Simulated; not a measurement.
# C3H5ClSi at 8 levels of theory: results, times and hardware

C3H5ClSi (SMILES C=C=C([SiH3])Cl) has 10 atoms, and is taken here as neutral and with spin multiplicity 1. A run at the CCSD(T)/def2-TZVPP level (247 basis functions) took 81 s, on 4 threads of an Arm Neoverse V2. Every run below took under five minutes.

Neighbour distances include: C–Cl 1.75 Å, Si–C 1.87 Å, C–C 1.30 Å, Si–H 1.48 Å. Single points, run with an electronic-structure code. Hardware for each run: 4 threads of an Arm Neoverse V2.

| Method | Basis | Energy (hartree) | Correlation energy (hartree) | HOMO–LUMO gap (eV) | Dipole (D) | Wall time | Notes |
| --- | --- | --- | --- | --- | --- | --- | --- |
| PBE-D4 | def2-TZVPP (247 functions) | −866.53032 | – | 4.40 | 1.61 | 2.0 s | also forces |
| r²SCAN-D4 | def2-TZVPP (247 functions) | −866.88991 | – | 4.80 | 1.73 | 3.6 s | also forces |
| PBE0-D4 | def2-TZVPP (247 functions) | −866.60352 | – | 6.56 | – | 2.4 s |  |
| ωB97M-V | def2-TZVPP (247 functions) | −866.91612 | – | 10.84 | 1.73 | 9.0 s | also forces |
| ωB97X-V | def2-TZVPP (247 functions) | −866.86529 | – | 11.08 | – | 6.0 s |  |
| B2PLYP | def2-TZVPP (247 functions) | −866.65901 | – | – | – | 4.2 s | 13 frozen orbitals |
| MP2 | def2-QZVPP (461 functions) | −865.81196 | −0.83952 | – | – | 15 s | 13 frozen orbitals |
| CCSD(T) | def2-TZVPP (247 functions) | −865.81860 | −0.87283 | – | – | 81 s | 13 frozen orbitals |

At the same numerical settings on the same kind of machine, r²SCAN-D4/def2-TZVPP took about 1.8 times as long as PBE-D4/def2-TZVPP, and ωB97M-V/def2-TZVPP about 4.5 times. No ratio to PBE-D4/def2-TZVPP is drawn for the other higher levels, since the runs differ in settings.

The CCSD(T)/def2-TZVPP run was launched with `dft run in.yaml --threads 4 --pin off --events-out ev --progress --plain --max-ram 10444MiB`.

Each time is the wall time of a single run on a host shared with other jobs, which makes it rough. The program was a development build of December 2026, and later builds may differ in speed. Unless noted, its times include a search for a lower state from other starts. The results hold for the settings shown, and need not be converged.
